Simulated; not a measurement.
# The cost of calculations on SrZn

The system is a crystal of composition SrZn. A run at the r²SCAN level (2 atoms, 14×14×14 k mesh) finished in 48 s, on 1 thread of an Arm Neoverse V1.

Cell: 2 atoms, space group Pm-3m, edges of 3.912 Å, angles of 90°, 29.93 Å³ per atom. Single points with forces, stress, bands on a path, DOS, Bader charges, populations and fields on a grid, run with an electronic-structure code. Settings: a 14×14×14 k mesh; no spin polarisation. Each one ran with 1 thread of an Arm Neoverse V1.

| Method | Basis | Gap (eV) | Pressure (GPa) | Wall time |
| --- | --- | --- | --- | --- |
| PBE | PAW, 420 eV | none | 0.0 | 26 s |
| PBEsol | PAW, 420 eV | none | −1.7 | 26 s |
| r²SCAN | PAW, 500 eV | none | −0.5 | 48 s |

No ratio to PBE is drawn for r²SCAN, since the runs differ in settings.

Starting cell: 2 atoms, space group Pm-3m, edges of 3.887 Å, angles of 90°, 29.37 Å³ per atom. Relaxation of cell and atoms, computed with an electronic-structure code. Settings: plane waves to 500 eV with PAW; a 12×12×12 k mesh; no spin polarisation. r²SCAN took 33 s on 1 thread of an Arm Neoverse V2. Result: relaxed volume 29.27 Å³/atom, no gap.

The r²SCAN (single point) run was launched with `dft run input.yaml --threads 1 --pin off --max-ram 2048MiB --backend cpu --events-out ev --progress --plain --runs-dir out`.

Times are wall-clock times, each measured once on a host shared with other jobs, which makes it rough. The times of the program are those of a development build of December 2026. Results belong to these settings; their convergence is not shown here.
